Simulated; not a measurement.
# Zn3S2O at 2 levels of theory: results, times and hardware

The system is a crystal of composition Zn3S2O. A run at the r²SCAN level (6 atoms, 10×10×10 k mesh) took 24 s, on 4 threads of an Arm Neoverse V2, building on an earlier run.

Cell: 6 atoms, space group I-4m2, edges of 8.016 Å, angles of 153.4°, 153.4° and 38°, 17.18 Å³ per atom. Single points, run with an electronic-structure code. Settings: no spin polarisation. Each run used 4 threads of an Arm Neoverse V2.

| Method | Basis | k mesh | Gap (eV) | Pressure (GPa) | Wall time | Notes |
| --- | --- | --- | --- | --- | --- | --- |
| PBE | PAW, 420 eV | 6×6×6 | 1.11 | 0.0 | 2.7 s | also forces and stress |
| r²SCAN | PAW, 500 eV | 10×10×10 | 1.59 | – | 24 s | started from an earlier run; also analysis of states |

No cost ratio is given, since the runs differ in settings.

The r²SCAN run was launched with `dft run input.yaml --threads 4 --pin off --max-ram 8192MiB --backend cpu --events-out ev --progress --plain --runs-dir out`.

Each time is the wall time of a single run on a shared host, where other jobs can slow it. The times of the program are those of a development build of December 2026. Gaps are read on the k mesh, which can miss the band edges. Results belong to these settings; their convergence is not shown here.
